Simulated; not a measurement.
# How long does HSE06 take for GaAl15N15?

The system is a supercell of composition GaAl15N15 with a charge of +3 per cell. A run at the HSE06 level (31 atoms, 1×1×1 shifted k mesh) finished in 9.6 s, on 8 threads of an Intel Xeon 6975P-C (Granite Rapids).

Cell: 31 atoms, edges of 6.260, 6.260 and 10.035 Å, angles of 90°, 90° and 120°, 10.98 Å³ per atom. Single points with forces, run with an electronic-structure code. Settings: no spin polarisation. Each run used 8 threads of an Intel Xeon 6975P-C (Granite Rapids).

| Method | Basis | k mesh | Gap (eV) | Largest force (eV/Å) | Wall time |
| --- | --- | --- | --- | --- | --- |
| LDA | PAW (an earlier set), 420 eV | 1×1×1 shifted | 1.62 | 0.280 | 1.3 s |
| PBE | PAW (an earlier set), 420 eV | 2×2×2 shifted | 0.80 | 0.347 | 2.7 s |
| r²SCAN | PAW (an earlier set), 500 eV | 1×1×1 shifted | 1.93 | 0.237 | 2.5 s |
| HSE06 | PAW (an earlier set), 420 eV | 1×1×1 shifted | 2.62 | 0.337 | 9.6 s |

At the same numerical settings on the same kind of machine, HSE06 took about 7.6 times as long as LDA. No ratio to LDA is drawn for r²SCAN, since the runs differ in settings. The gap is 1.00 eV wider with HSE06 than with LDA.

The HSE06 run was launched with `dft run input.yaml --threads 8 --pin off --max-ram 19783MiB --backend cpu --events-out ev --progress --plain --runs-dir out`.

Each time is the wall time of a single run on a shared host, where other jobs can slow it. The program was a development build of December 2026, and later builds may differ in speed. Gaps lie between the cell's highest filled and lowest empty level on the k mesh. The 1×1×1 mesh is coarse, and a denser one would cost more. The results hold for the settings shown, and need not be converged.
